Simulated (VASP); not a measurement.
# How long does r²SCAN take for CsIrO3?

The system is a crystal of composition CsIrO3. A relaxation of cell and atoms at the r²SCAN level (5 atoms, 7×7×7 k mesh) needed 3.8 min in VASP, with 1 MPI rank on an Intel Xeon 6975P-C (Granite Rapids). Every run below took under five minutes.

Starting cell: 5 atoms, space group Pm-3m, edges of 4.094 Å, angles of 90°, 13.72 Å³ per atom. Relaxations of cell and atoms, computed with VASP 6.6.1. Settings: plane waves to 600 eV with PAW (Cs_sv, Ir, O).
- LDA (11×11×11 mesh; spin-polarised; also populations): 3.8 min with 1 MPI rank on an Intel Xeon (Emerald Rapids); relaxed volume 12.72 Å³/atom, no gap, net moment 0.17 μB
- PBEsol (6×6×6 mesh; no spin polarisation): 43 s with 1 MPI rank on an Intel Xeon 6975P-C (Granite Rapids); relaxed volume 13.02 Å³/atom, no gap
- r²SCAN (7×7×7 mesh; no spin polarisation): 3.8 min with 1 MPI rank on an Intel Xeon 6975P-C (Granite Rapids); relaxed volume 13.30 Å³/atom, no gap

No ratio to LDA is drawn for r²SCAN, since the runs differ in hardware and settings. The time of r²SCAN includes a first step with PBE, which took 25 s.

Each step of the r²SCAN run was launched with `mpirun -np 1 vasp_std > vasp.out`.

Times are wall-clock times, each measured once on a host shared with other jobs, which makes it rough. The results hold for the settings shown, and need not be converged.
